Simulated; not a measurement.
Timings for GaBHS: PBE, CCSDT(Q) and more

GaBHS has 4 atoms, and is taken here as neutral and with spin multiplicity 4, which need not be its ground state. A run at the CCSDT(Q)/cc-pVDZ level (64 basis functions) finished in 96 s, on 1 thread of an AMD EPYC 7B13 (Zen 3). Every run below took under five minutes.

Neighbour distances: Ga–S 2.36 Å, Ga–B 2.36 Å, B–S 1.70 Å, Ga–H 1.60 Å. Single points, computed with an electronic-structure code. Each run used 1 thread of an AMD EPYC 7B13 (Zen 3).

Method          Basis                   Energy (hartree)  Correlation energy (hartree)  Wall time  Notes
PBE             cc-pVDZ (64 functions)  −2347.83624       –                             1.7 s      unrestricted
r²SCAN          cc-pVDZ (64 functions)  −2348.29229       –                             5.5 s      unrestricted
HF              cc-pVDZ (64 functions)  −2345.92173       –                             1.9 s      unrestricted
B3LYP           cc-pVDZ (64 functions)  −2348.40248       –                             3.1 s      unrestricted
HSE06           cc-pVDZ (64 functions)  −2347.90389       –                             3.0 s      unrestricted
PBE0            cc-pVDZ (64 functions)  −2347.91322       –                             2.8 s      unrestricted
B2PLYP          cc-pVDZ (64 functions)  −2347.74716       –                             4.0 s      20 frozen orbitals; unrestricted
MP2             cc-pVDZ (64 functions)  −2346.14636       −0.22463                      2.9 s      20 frozen orbitals; unrestricted; also forces
RPA@PBE         cc-pVDZ (64 functions)  −2346.30277       −0.42287                      2.4 s      20 frozen orbitals; unrestricted
SC-NEVPT2(7,7)  STO-3G (33 functions)   −2319.12889       –                             5.5 s      frozen core; restricted open-shell
CCSD(T)         cc-pVDZ (64 functions)  −2346.18797       −0.26625                      7.5 s      20 frozen orbitals; unrestricted
CCSDT(Q)        cc-pVDZ (64 functions)  −2346.19048       −0.26874                      96 s       20 frozen orbitals; unrestricted

No ratio to PBE/cc-pVDZ is drawn for the higher levels, because of different settings or searches for a lower state. CCSDT(Q)/cc-pVDZ lies 2.51 millihartree below CCSD(T)/cc-pVDZ.

The CCSDT(Q)/cc-pVDZ run was launched with:
    dft run in.yaml --threads 1 --pin off --events-out ev --progress --plain --max-ram 2393MiB

Each time is the wall time of a single run on a shared host, where other jobs can slow it. The times of the program are those of a development build of December 2026. Unless noted, its times include a search for a lower state from other starts. Results belong to these settings; their convergence is not shown here.
